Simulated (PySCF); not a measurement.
# Timings for C5H14OPSi: PBE and PBE0

C5H14OPSi (SMILES CC(=O)C[PH+](C)C[SiH3]) has 22 atoms, and is taken here with a charge of +1 and with spin multiplicity 1. An NMR calculation at the PBE0/pcSseg-1 level (220 basis functions) took 41 s in PySCF, on 1 thread of an Arm Neoverse V1.

Neighbour distances include: C–P 1.79 to 1.82 Å, Si–C 1.92 Å, C–O 1.21 Å, C–C 1.49 to 1.53 Å. NMR calculations, computed with PySCF 2.14.0 (with in-house routines). Settings: pcSseg-1 (220 functions); density fitting. Each run used 1 thread of an Arm Neoverse V1.
- PBE: 57 s; mean C shielding 122.4 ppm, mean H shielding 28.16 ppm, HOMO–LUMO gap 4.25 eV
- PBE0 (continuum solvent, dimethylsulfoxide): 41 s; mean C shielding 126.2 ppm, mean H shielding 28.23 ppm, HOMO–LUMO gap 7.15 eV

No cost ratio is given, since the runs differ in settings.

Times are wall-clock times, each measured once on a host shared with other jobs, which makes it rough. Results belong to these settings; their convergence is not shown here.
